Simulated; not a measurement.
# How long does CCSD(T) take for C2HGeNa?

C2HGeNa (SMILES [CH]1=[C]2[Na-][Ge+]12) has 5 atoms, and is taken here as neutral and with spin multiplicity 1. A run at the CCSD(T)/def2-TZVPP level (156 basis functions) needed 2.1 min, on 1 thread of an Intel Xeon at 2.5 GHz (Skylake/Cascade Lake). Every run below took under five minutes.

Neighbour distances include: Na–Ge 3.02 Å, Ge–C 1.94 to 2.18 Å, Na–C 2.26 Å, C–C 1.32 Å. Single points, run with an electronic-structure code. Hardware for each run: 1 thread of an Intel Xeon at 2.5 GHz (Skylake/Cascade Lake).
- PBE0 (def2-TZVPD, 172 functions; also forces): 19 s; energy −2315.59075 hartree, HOMO–LUMO gap 2.87 eV, dipole 6.43 D
- CCSD(T) (def2-TZVPP, 156 functions; 12 frozen orbitals): 2.1 min; energy −2314.22988 hartree, correlation energy −0.75722 hartree

No cost ratio is given, since the runs differ in settings.

Another geometry was used too. Neighbour distances include: Na–Ge 2.79 Å, Ge–C 1.92 to 2.18 Å, Na–C 2.33 Å, C–C 1.31 Å. Single point, computed with an electronic-structure code. Settings: def2-SVP (80 functions); no search from other starts. r²SCAN-D4 took 4.5 s on 1 thread of an Intel Xeon at 2.5 GHz (Skylake/Cascade Lake). Result: energy −2315.55970 hartree.

The CCSD(T)/def2-TZVPP run was launched with `dft run input.yaml --threads 1 --pin off --max-ram 2610MiB --events-out events.jsonl --progress --plain --runs-dir runs`.

Times are wall-clock times, each measured once on a shared host, where other jobs can slow it. The times of the program are those of a development build of December 2026. Unless noted, its times include a search for a lower state from other starts. The results hold for the settings shown, and need not be converged.
